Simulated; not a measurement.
# Ge32NH19: results and run times by method

The system is a slab of composition Ge32NH19. A run at the HSE06-D3(BJ) level (52 atoms, 1×1×1 k mesh) needed 8.3 s, on one NVIDIA H100 GPU and 4 threads of an AMD EPYC 7R13 (Zen 3).

Cell: 52 atoms, edges of 11.316, 11.316 and 20.913 Å, angles of 90°. Single points, computed with an electronic-structure code. Settings: a 1×1×1 k mesh; no spin polarisation. Hardware for each run: one NVIDIA H100 GPU and 4 threads of an AMD EPYC 7R13 (Zen 3).
- PBE-D3(BJ) (plane waves to 420 eV with PAW; also forces): 1.8 s; gap 0.61 eV, largest force 0.645 eV/Å
- r²SCAN+rVV10 (plane waves to 500 eV with PAW; also forces): 13 s; gap 0.74 eV, largest force 0.660 eV/Å
- HSE06-D3(BJ) (plane waves to 420 eV with PAW): 8.3 s; gap 1.14 eV

No ratio to PBE-D3(BJ) is drawn for r²SCAN+rVV10 or HSE06-D3(BJ), since the runs differ in settings. The gap is 0.53 eV wider with HSE06-D3(BJ) than with PBE-D3(BJ). The forces show that the atoms are well away from equilibrium.

Times are wall-clock times, each measured once on a shared host, where other jobs can slow it. Other jobs may have used the GPU too. The program was a development build of December 2026, and later builds may differ in speed. Gaps lie between the cell's highest filled and lowest empty level on the k mesh. Results belong to these settings; their convergence is not shown here.
